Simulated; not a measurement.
# What PBE and CCSD(T) cost for C4H6O2

C4H6O2 (SMILES C=C(O)CC=O) has 12 atoms, and is taken here as neutral and with spin multiplicity 1. A run at the CCSD(T)/def2-TZVPP level (270 basis functions) needed 4.1 min, on 4 threads of an Arm Neoverse V2.

Neighbour distances: C–O 1.20 to 1.36 Å, C–C 1.33 to 1.51 Å, O–H 0.96 Å, C–H 1.08 to 1.11 Å. Single points, run with an electronic-structure code. Hardware for each run: 4 threads of an Arm Neoverse V2.

| Method | Basis | Energy (hartree) | Correlation energy (hartree) | HOMO–LUMO gap (eV) | Dipole (D) | Wall time | Notes |
| --- | --- | --- | --- | --- | --- | --- | --- |
| PBE-D4 | def2-TZVPP (270 functions) | −306.22175 | – | 3.59 | 3.10 | 2.4 s | also forces |
| r²SCAN-D4 | def2-TZVPP (270 functions) | −306.40943 | – | 4.07 | 3.18 | 4.5 s | also forces |
| B3LYP-D4 | def2-TZVPP (270 functions) | −306.59515 | – | 5.60 | 3.25 | 4.3 s | also forces |
| PBE0-D4 | def2-TZVPP (270 functions) | −306.23208 | – | 6.09 | – | 2.8 s |  |
| ωB97X-V | def2-TZVPP (270 functions) | −306.47859 | – | 10.83 | – | 7.0 s |  |
| B2PLYP | def2-TZVPP (270 functions) | −306.33828 | – | – | – | 6.0 s | 6 frozen orbitals |
| MP2 | def2-QZVPP (522 functions) | −305.98986 | −1.19105 | – | – | 23 s | 6 frozen orbitals |
| CCSD(T) | def2-TZVPP (270 functions) | −305.97606 | −1.19102 | – | – | 4.1 min | 6 frozen orbitals |

With matching settings and hardware, r²SCAN-D4/def2-TZVPP took about 1.9 times as long as PBE-D4/def2-TZVPP, and B3LYP-D4/def2-TZVPP about 1.8 times. No ratio to PBE-D4/def2-TZVPP is drawn for the other higher levels, since the runs differ in settings.

The CCSD(T)/def2-TZVPP run was launched with `dft run in.yaml --threads 4 --pin off --events-out ev --progress --plain --max-ram 10444MiB`.

Each time is the wall time of a single run on a host shared with other jobs, which makes it rough. The times of the program are those of a development build of December 2026. Unless noted, its times include a search for a lower state from other starts. The results hold for the settings shown, and need not be converged.
